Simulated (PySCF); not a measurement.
# Timings for C6H12OSi: WP04 and B3LYP

C6H12OSi (SMILES [SiH3]OC12CCCC1C2) has 20 atoms, and is taken here as neutral and with spin multiplicity 1. A run at the B3LYP/def2-SVP level (176 basis functions) took 15 s in PySCF, on 1 thread of an Arm Neoverse V2.

Neighbour distances include: Si–O 1.62 Å, C–O 1.38 Å, C–C 1.50 to 1.54 Å, Si–H 1.45 to 1.47 Å. NMR calculation with field gradients, computed with PySCF 2.14.0 (with in-house routines). Settings: pcSseg-1 (203 functions); density fitting; continuum solvent, chloroform. WP04 took 39 s on 1 thread of an Arm Neoverse V2. Result: mean C shielding 139.9 ppm, mean H shielding 29.87 ppm, HOMO–LUMO gap 7.36 eV.

The geometry is the same as above. Single point, run with PySCF 2.14.0 (with in-house routines). Settings: def2-SVP (176 functions); density fitting; continuum solvent, chloroform. B3LYP took 15 s on 1 thread of an Arm Neoverse V2. Result: energy −600.27053 hartree, HOMO–LUMO gap 7.52 eV, dipole 1.38 D.

Each time is the wall time of a single run on a host shared with other jobs, which makes it rough. Results belong to these settings; their convergence is not shown here.
